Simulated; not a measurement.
# How long does r²SCAN take for C2H5MgO?

C2H5MgO (SMILES [CH2]1[CH2]2->[MgH]1[O]2) has 9 atoms, and is taken here as neutral and with spin multiplicity 2. A run at the r²SCAN-D4/def2-SVP level (85 basis functions) took 2.5 s, on 2 threads of an Arm Neoverse V2. Every run below took under ten seconds.

Neighbour distances include: Mg–O 1.81 Å, Mg–C 2.26 to 2.38 Å, C–O 1.37 Å, C–C 1.48 Å. Single points, run with an electronic-structure code. Settings: unrestricted. Each run used 2 threads of an Arm Neoverse V2.

| Method | Basis | Energy (hartree) | Wall time | Notes |
| --- | --- | --- | --- | --- |
| r²SCAN-D4 | def2-SVP (85 functions) | −354.14574 | 2.5 s | no search from other starts |
| HF | STO-3G (29 functions) | −348.60812 | 0.20 s |  |

No ratio is drawn from the two times, since the runs differ in settings.

The r²SCAN-D4/def2-SVP run was launched with `dft run input.yaml --threads 2 --pin off --max-ram 4350MiB --events-out events.jsonl --progress --plain --runs-dir runs`.

Times are wall-clock times, each measured once on a host shared with other jobs, which makes it rough. The program was a development build of December 2026, and later builds may differ in speed. Unless noted, its times include a search for a lower state from other starts. The results hold for the settings shown, and need not be converged.
